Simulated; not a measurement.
# How long does r²SCAN take for C5H9FO?

C5H9FO (SMILES OCCC1CC1F) has 16 atoms, and is taken here as neutral and with spin multiplicity 1. A run at the r²SCAN-D4/def2-SVP level (143 basis functions) finished in 1.9 s, on 4 threads of an Arm Neoverse V1. Every run below took under ten seconds.

Neighbour distances include: C–F 1.36 Å, C–O 1.41 Å, C–C 1.49 to 1.53 Å, O–H 0.96 Å. Single points, run with an electronic-structure code. Each run used 4 threads of an Arm Neoverse V1.
- r²SCAN-D4 (def2-SVP, 143 functions; no search from other starts): 1.9 s; energy −370.49033 hartree
- HF (STO-3G, 44 functions): 0.18 s; energy −364.10312 hartree

No cost ratio is given, since the runs differ in settings.

The r²SCAN-D4/def2-SVP run was launched with `dft run input.yaml --threads 4 --pin off --max-ram 7830MiB --events-out events.jsonl --progress --plain --runs-dir runs`.

Times are wall-clock times, each measured once on a host shared with other jobs, which makes it rough. The program was a development build of December 2026, and later builds may differ in speed. Unless noted, its times include a search for a lower state from other starts. The results hold for the settings shown, and need not be converged.
